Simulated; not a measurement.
# What HF and r²SCAN cost for GeSi2H2O

GeSi2H2O (SMILES [O]1[SiH2][Si]#[Ge]1) has 6 atoms, and is taken here as neutral and with spin multiplicity 1. A run at the r²SCAN-D4/def2-SVP level (92 basis functions) took 1.9 s, on 2 threads of an Intel Xeon Platinum 8259CL (Cascade Lake). Every run below took under ten seconds.

Neighbour distances include: Ge–Si 2.49 Å, Ge–O 1.81 Å, Si–Si 2.34 Å, Si–O 1.67 Å. Single points, run with an electronic-structure code. Each run used 2 threads of an Intel Xeon Platinum 8259CL (Cascade Lake).
- r²SCAN-D4 (def2-SVP, 92 functions; no search from other starts): 1.9 s; energy −2731.77972 hartree, HOMO–LUMO gap 0.62 eV
- HF (STO-3G, 43 functions): 0.52 s; energy −2697.86955 hartree

No cost ratio is given, since the runs differ in settings.

The r²SCAN-D4/def2-SVP run was launched with `dft run input.yaml --threads 2 --pin off --max-ram 4350MiB --events-out events.jsonl --progress --plain --runs-dir runs`.

Times are wall-clock times, each measured once on a shared host, where other jobs can slow it. The program was a development build of December 2026, and later builds may differ in speed. Unless noted, its times include a search for a lower state from other starts. Results belong to these settings; their convergence is not shown here.
